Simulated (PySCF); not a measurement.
# How long does PBE0 take for C5H9B?

C5H9B (SMILES C=C1CC1BC) has 15 atoms, and is taken here as neutral and with spin multiplicity 1. An NMR calculation at the PBE0/def2-SVP level (129 basis functions) finished in 6.1 s in PySCF, on 1 thread of an Intel Xeon Platinum 8488C (Sapphire Rapids). Every run below took under a minute.

Neighbour distances: C–C 1.31 to 1.54 Å, B–C 1.54 to 1.57 Å, C–H 1.08 to 1.09 Å, B–H 1.17 Å. NMR calculations, computed with PySCF 2.14.0 (with in-house routines). Settings: density fitting. Hardware for each run: 1 thread of an Intel Xeon Platinum 8488C (Sapphire Rapids).
- KT2 (6-311G**, 162 functions; also field gradients, a triplet excitation and fields on a grid): 30 s; mean C shielding 133.5 ppm, mean H shielding 29.10 ppm, HOMO–LUMO gap 4.53 eV
- BHandHLYP (IGLO-II, 186 functions): 15 s; mean C shielding 129.1 ppm, mean H shielding 29.53 ppm, HOMO–LUMO gap 8.71 eV
- PBE0 (def2-SVP, 129 functions): 6.1 s; mean C shielding 138.1 ppm, mean H shielding 28.92 ppm, HOMO–LUMO gap 6.74 eV

No ratio to KT2/6-311G** is drawn for BHandHLYP/IGLO-II or PBE0/def2-SVP, since the runs differ in settings.

Times are wall-clock times, each measured once on a shared host, where other jobs can slow it. Results belong to these settings; their convergence is not shown here.
